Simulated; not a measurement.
# Timings for SrAl2Si2: PBE and HSE06

The system is a crystal of composition SrAl2Si2. A run at the HSE06 level (5 atoms, 9×9×4 k mesh) needed 26 min, on 4 threads of an Intel Xeon at 2.5 GHz (Skylake/Cascade Lake).

Cell: 5 atoms, space group P-3m1, edges of 4.206, 4.206 and 7.433 Å, angles of 90°, 90° and 120°, 22.78 Å³ per atom. Single points with forces, stress, bands on a path, DOS and populations, run with an electronic-structure code. Settings: plane waves to 420 eV with PAW; no spin polarisation.
- PBE (12×12×6 mesh; also Bader charges): 40 s on 2 threads of an Arm Neoverse V2; no gap, pressure 0.0 GPa, largest force 0.001 eV/Å
- HSE06 (9×9×4 mesh): 26 min on 4 threads of an Intel Xeon at 2.5 GHz (Skylake/Cascade Lake); no gap, pressure −0.7 GPa, largest force 0.089 eV/Å

No cost ratio is given, since the runs differ in hardware and settings.

The HSE06 run was launched with `dft run input.yaml --threads 4 --pin off --max-ram 10240MiB --backend cpu --events-out ev --progress --plain --runs-dir out`.

Times are wall-clock times, each measured once on a host shared with other jobs, which makes it rough. The times of the program are those of a development build of December 2026. The results hold for the settings shown, and need not be converged.
